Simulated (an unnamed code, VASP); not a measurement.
# The cost of calculations on Re

The system is a crystal of composition Re. A run at the HSE06 level (1 atom, 7×7×7 k mesh) needed 5.3 s in the unnamed code, on 4 threads of an Arm Neoverse N1.

Cell: 1 atom, space group Im-3m, edges of 2.695 Å, angles of 109.5°, 15.07 Å³ per atom. Single points, computed with the unnamed code. Settings: no spin polarisation.
- PBE (plane waves to 420 eV with PAW (another set); 7×7×7 mesh): 0.31 s on 4 threads of an Arm Neoverse N1; no gap
- r²SCAN (plane waves to 500 eV with PAW (an earlier set); 15×15×15 mesh; also forces, stress, bands on a path and field gradients): 4.9 s on 1 thread of an Arm Neoverse V2; no gap, pressure −6.1 GPa
- HSE06 (plane waves to 420 eV with PAW (another set); 7×7×7 mesh): 5.3 s on 4 threads of an Arm Neoverse N1; no gap

No ratio to PBE is drawn for r²SCAN or HSE06, because of different hardware or settings or a very short run.

Starting cell: 1 atom, space group Im-3m, edges of 2.674 Å, angles of 109.5°, 14.71 Å³ per atom. Relaxations of cell and atoms, computed with VASP 6.6.1. Settings: a 14×14×14 k mesh; no spin polarisation.
- LDA (plane waves to 600 eV with PAW (Re)): relaxed volume 14.52 Å³/atom, no gap
- r²SCAN (plane waves to 660 eV with PAW (Re)): relaxed volume 14.85 Å³/atom, no gap

The HSE06 run was launched with `dft run input.yaml --threads 4 --pin off --max-ram 8192MiB --backend cpu --events-out ev --progress --plain --runs-dir out`.

Times are wall-clock times, each measured once on a shared host, where other jobs can slow it. The unnamed code was a development build of December 2026, and later builds may differ in speed. Results belong to these settings; their convergence is not shown here.
